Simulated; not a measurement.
C2H6O2Si at 11 levels of theory: results, times and hardware

C2H6O2Si (SMILES OC(O)=C[SiH3]) has 11 atoms, and is taken here as neutral and with spin multiplicity 1. A run at the CCSD(T)/def2-TZVPP level (250 basis functions) took 2.7 min, on 4 threads of an Arm Neoverse V2. Every run below took under five minutes.

Neighbour distances include: Si–C 1.84 Å, C–O 1.34 to 1.35 Å, C–C 1.34 Å, Si–H 1.49 Å. Single points, run with an electronic-structure code. Hardware for each run: 4 threads of an Arm Neoverse V2.

Method        Basis                       Energy (hartree)  Correlation energy (hartree)  HOMO–LUMO gap (eV)  Dipole (D)  Wall time  Notes
LDA           def2-TZVPP (250 functions)  −516.88063        –                             4.90                –           1.2 s
BLYP-D4       def2-TZVPP (250 functions)  −519.80385        –                             4.77                –           2.1 s
B97M-V        def2-TZVPP (250 functions)  −519.73458        –                             5.47                –           8.0 s
r²SCAN-D4     def2-TZVPP (250 functions)  −519.70774        –                             5.43                3.08        4.8 s      also forces
CAM-B3LYP-D4  def2-TZVPP (250 functions)  −519.77430        –                             9.13                –           3.3 s
HSE06-D4      def2-TZVPP (250 functions)  −519.46254        –                             6.25                –           3.0 s
PBE0-D4       def2-TZVPP (250 functions)  −519.48089        –                             7.02                –           2.8 s
PBE-QIDH      def2-TZVPP (250 functions)  −519.35509        –                             –                   –           5.5 s      9 frozen orbitals
MP2           def2-QZVPP (478 functions)  −518.99153        −0.99090                      –                   –           22 s       9 frozen orbitals
RPA@PBE       def2-TZVPP (250 functions)  −519.41061        −1.49230                      –                   –           5.5 s      9 frozen orbitals
CCSD(T)       def2-TZVPP (250 functions)  −518.97597        −0.99486                      –                   –           2.7 min    9 frozen orbitals

On like hardware and at like settings, PBE-QIDH/def2-TZVPP took about 4.4 times as long as LDA/def2-TZVPP, RPA@PBE/def2-TZVPP about 4.4 times and CCSD(T)/def2-TZVPP about 130 times. No ratio to LDA/def2-TZVPP is drawn for r²SCAN-D4/def2-TZVPP or MP2/def2-QZVPP, since the runs differ in settings.

The CCSD(T)/def2-TZVPP run was launched with:
    dft run in.yaml --threads 4 --pin off --events-out ev --progress --plain --max-ram 10444MiB

Times are wall-clock times, each measured once on a host shared with other jobs, which makes it rough. The times of the program are those of a development build of December 2026. Unless noted, its times include a search for a lower state from other starts. The results hold for the settings shown, and need not be converged.
